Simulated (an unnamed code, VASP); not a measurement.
# K2Pd: results and run times by method

The system is a crystal of composition K2Pd. A relaxation of cell and atoms at the r²SCAN level (3 atoms, 12×12×12 k mesh) needed 6.5 min in the unnamed code, on 1 thread of an AMD EPYC 7571.

Starting cell: 3 atoms, space group P6/mmm, edges of 5.277, 5.277 and 3.341 Å, angles of 90°, 90° and 120°, 26.86 Å³ per atom. Relaxation of cell and atoms, run with the unnamed code. Settings: plane waves to 500 eV with PAW; a 12×12×12 k mesh; no spin polarisation. r²SCAN took 6.5 min on 1 thread of an AMD EPYC 7571. Result: relaxed volume 29.16 Å³/atom, no gap.

Another cell: 3 atoms, space group P6/mmm, edges of 5.604, 5.604 and 3.423 Å, angles of 90°, 90° and 120°, 31.03 Å³ per atom. Single point with forces and stress, run with VASP 6.6.1. Settings: plane waves to 500 eV with PAW (K_sv, Pd); a 12×12×14 k mesh; no spin polarisation; PBEsol+U (U = 2 eV on Pd). Result: no gap, pressure −1.3 GPa.

The r²SCAN run was launched with `dft run input.yaml --threads 1 --pin off --max-ram 2560MiB --backend cpu --events-out ev --progress --plain --runs-dir out`.

Times are wall-clock times, each measured once on a shared host, where other jobs can slow it. The times of the unnamed code are those of a development build of December 2026. The results hold for the settings shown, and need not be converged.
